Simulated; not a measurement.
# Timings for CH2MgOSn: r²SCAN, CCSD(T) and more

CH2MgOSn (SMILES [CH2]1[O][Mg][Sn]1) has 6 atoms, and is taken here as neutral and with spin multiplicity 3, which need not be its ground state. A run at the CCSD(T)/def2-TZVP level (156 basis functions) finished in 4.9 min, on 2 threads of an Arm Neoverse V2.

Neighbour distances include: Mg–Sn 2.62 Å, Sn–C 2.35 Å, Mg–O 1.86 Å, C–O 1.33 Å. Single points, computed with an electronic-structure code. Settings: unrestricted. Hardware for each run: 2 threads of an Arm Neoverse V2.

| Method | Basis | Energy (hartree) | Wall time | Notes |
| --- | --- | --- | --- | --- |
| r²SCAN-D4 | def2-SVP (82 functions) | −528.71165 | 3.6 s | no search from other starts; core potential |
| HF | STO-3G (48 functions) | −6272.73828 | 2.3 s |  |

No cost ratio is given, since the runs differ in settings. ⟨S²⟩ of the unrestricted determinant reaches 2.37, against 2.00 for a pure spin state.

Another geometry was used too. Neighbour distances include: Mg–Sn 2.80 Å, Sn–C 2.59 Å, Mg–O 1.96 Å, C–O 1.31 Å. Single point, computed with an electronic-structure code. Settings: def2-TZVP (156 functions); unrestricted; core potential. CCSD(T) (7 frozen orbitals) took 4.9 min on 2 threads of an Arm Neoverse V2. Result: energy −527.79938 hartree, correlation energy −0.91089 hartree.

⟨S²⟩ of the unrestricted determinant reaches 2.68, against 2.00 for a pure spin state.

The CCSD(T)/def2-TZVP run was launched with `dft run input.yaml --threads 2 --pin off --max-ram 4350MiB --events-out events.jsonl --progress --plain --runs-dir runs`.

Times are wall-clock times, each measured once on a host shared with other jobs, which makes it rough. The times of the program are those of a development build of December 2026. Unless noted, its times include a search for a lower state from other starts. Results belong to these settings; their convergence is not shown here.
